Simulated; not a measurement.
# How long does PBE-QIDH take for C2H6O2?

C2H6O2 has 10 atoms, and is taken here with a charge of +1 and with spin multiplicity 2. A run at the PBE-QIDH/6-31++G** level (108 basis functions) finished in 15 s, on 2 threads of an Arm Neoverse V1. Every run below took under a minute.

Neighbour distances: C–O 1.40 Å, C–C 1.51 Å, O–H 0.96 Å, C–H 1.09 to 1.10 Å. Single point with forces, computed with an electronic-structure code. Settings: def2-SVP (86 functions); unrestricted; no search from other starts. ωB97M-V took 11 s on 2 threads of an Arm Neoverse V1. Result: energy −229.60559 hartree.

Another geometry was used too. Neighbour distances: C–O 1.36 to 1.48 Å, C–C 1.51 Å, O–H 1.07 to 1.09 Å, C–H 1.03 to 1.32 Å. The geometry need not be a minimum. Single point with forces, computed with an electronic-structure code. Settings: 6-31++G** (108 functions); unrestricted. PBE-QIDH (4 frozen orbitals) took 15 s on 2 threads of an Arm Neoverse V1. Result: energy −229.43380 hartree.

The PBE-QIDH/6-31++G** run was launched with `dft run in.yaml --threads 2 --pin off --events-out ev --progress --plain --max-ram 4352MiB`.

Each time is the wall time of a single run on a host shared with other jobs, which makes it rough. The program was a development build of December 2026, and later builds may differ in speed. Unless noted, its times include a search for a lower state from other starts. The results hold for the settings shown, and need not be converged.
